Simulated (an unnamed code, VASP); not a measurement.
CuGe16 at 2 levels of theory: results, times and hardware

The system is a supercell of composition CuGe16. A relaxation of the atoms at the r²SCAN level (17 atoms, 2×2×2 k mesh) took 3.6 min in the unnamed code, on 4 threads of an Arm Neoverse V1.

Starting cell: 17 atoms, edges of 8.004 Å, angles of 60°, 21.33 Å³ per atom. Relaxation of the atoms, run with the unnamed code. Settings: plane waves to 500 eV with PAW (an earlier set); a 2×2×2 k mesh; no spin polarisation. r²SCAN took 3.6 min on 4 threads of an Arm Neoverse V1. Result: no gap.

Starting cell: 17 atoms, edges of 8.004 Å, angles of 60°, 21.33 Å³ per atom. Its atoms' positions may differ from those above. Relaxation of the atoms, computed with VASP 6.6.1. Settings: plane waves to 520 eV with PAW (Cu, Ge_d); a 2×2×2 k mesh; no spin polarisation; PBE. Result: no gap.

The r²SCAN run was launched with:
    dft run input.yaml --threads 4 --pin off --max-ram 10240MiB --backend cpu --events-out ev --progress --plain --runs-dir out

Times are wall-clock times, each measured once on a shared host, where other jobs can slow it. The times of the unnamed code are those of a development build of December 2026. The 2×2×2 mesh is coarse, and a denser one would cost more. The results hold for the settings shown, and need not be converged.
